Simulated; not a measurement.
# LiGeNH2O at 2 levels of theory: results, times and hardware

LiGeNH2O has 6 atoms, and is taken here as neutral and with spin multiplicity 1. A run at the r²SCAN-D4/def2-SVP level (79 basis functions) took 3.3 s, on 2 threads of an Intel Xeon at 2.5 GHz (Skylake/Cascade Lake).

Neighbour distances: Ge–N 1.65 Å, Li–N 1.69 Å, O–H 0.96 Å. No bond of normal length joins LiGeN and H2O, which come within 2.86 Å. Single points, run with an electronic-structure code. Each one ran with 2 threads of an Intel Xeon at 2.5 GHz (Skylake/Cascade Lake).
- r²SCAN-D4 (def2-SVP, 79 functions; no search from other starts): 3.3 s; energy −2215.24422 hartree, HOMO–LUMO gap 3.71 eV
- HF (STO-3G, 35 functions): 1.7 s; energy −2187.78463 hartree

No cost ratio is given, since the runs differ in settings.

The r²SCAN-D4/def2-SVP run was launched with `dft run input.yaml --threads 2 --pin off --max-ram 4350MiB --events-out events.jsonl --progress --plain --runs-dir runs`.

Times are wall-clock times, each measured once on a host shared with other jobs, which makes it rough. The program was a development build of December 2026, and later builds may differ in speed. Unless noted, its times include a search for a lower state from other starts. Results belong to these settings; their convergence is not shown here.
